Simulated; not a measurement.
# Timings for C3H7FSi: BLYP and revPBE0

C3H7FSi (SMILES CC(F)=C[SiH3]) has 12 atoms, and is taken here as neutral and with spin multiplicity 3, which need not be its ground state. A run at the revPBE0-D3(BJ)/cc-pVDZ level (109 basis functions) needed 1.8 s, on 4 threads of an AMD EPYC 7B13 (Zen 3).

Neighbour distances include: Si–C 1.85 Å, C–F 1.35 Å, C–C 1.33 to 1.48 Å, Si–H 1.49 Å. Single points, computed with an electronic-structure code. Settings: unrestricted. Each one ran with 4 threads of an AMD EPYC 7B13 (Zen 3).

| Method | Basis | Energy (hartree) | Wall time |
| --- | --- | --- | --- |
| BLYP-D3(BJ) | pcseg-2 (252 functions) | −507.74062 | 4.0 s |
| revPBE0-D3(BJ) | cc-pVDZ (109 functions) | −507.56323 | 1.8 s |

No cost ratio is given, since the runs differ in settings.

The revPBE0-D3(BJ)/cc-pVDZ run was launched with `dft run in.yaml --threads 4 --pin off --events-out ev --progress --plain --max-ram 10444MiB`.

Times are wall-clock times, each measured once on a host shared with other jobs, which makes it rough. The times of the program are those of a development build of December 2026. Unless noted, its times include a search for a lower state from other starts. The results hold for the settings shown, and need not be converged.
